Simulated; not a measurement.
# What PBE and CCSD(T) cost for CHBBr

CHBBr has 4 atoms, and is taken here as neutral and with spin multiplicity 2. A run at the CCSD(T)/def2-TZVPP level (124 basis functions) needed 15 s, on 2 threads of an AMD EPYC 9R45 (Zen 5).

Neighbour distances: B–Br 1.83 Å, B–C 1.45 Å. No bond of normal length joins CBBr and H, which come within 3.65 Å. Single points, run with an electronic-structure code. Settings: def2-TZVPP (124 functions); unrestricted. Hardware for each run: 2 threads of an AMD EPYC 9R45 (Zen 5).

| Method | Energy (hartree) | Correlation energy (hartree) | Wall time | Notes |
| --- | --- | --- | --- | --- |
| PBE-D4 | −2636.98066 | – | 5.5 s |  |
| r²SCAN-D4 | −2637.40244 | – | 13 s |  |
| B3LYP-D4 | −2637.49320 | – | 5.5 s |  |
| PBE0-D4 | −2637.07581 | – | 5.5 s |  |
| ωB97M-V | −2637.28503 | – | 19 s |  |
| CCSD(T) | −2635.84741 | −0.49668 | 15 s | 11 frozen orbitals |

No ratio to PBE-D4 is drawn for the higher levels, because of different settings or searches for a lower state. ⟨S²⟩ of the unrestricted determinant reaches 1.76, against 0.75 for a pure spin state.

The CCSD(T) run was launched with `dft run in.yaml --threads 2 --pin off --events-out ev --progress --plain --max-ram 4352MiB`.

Each time is the wall time of a single run on a host shared with other jobs, which makes it rough. The times of the program are those of a development build of December 2026. Unless noted, its times include a search for a lower state from other starts. Results belong to these settings; their convergence is not shown here.
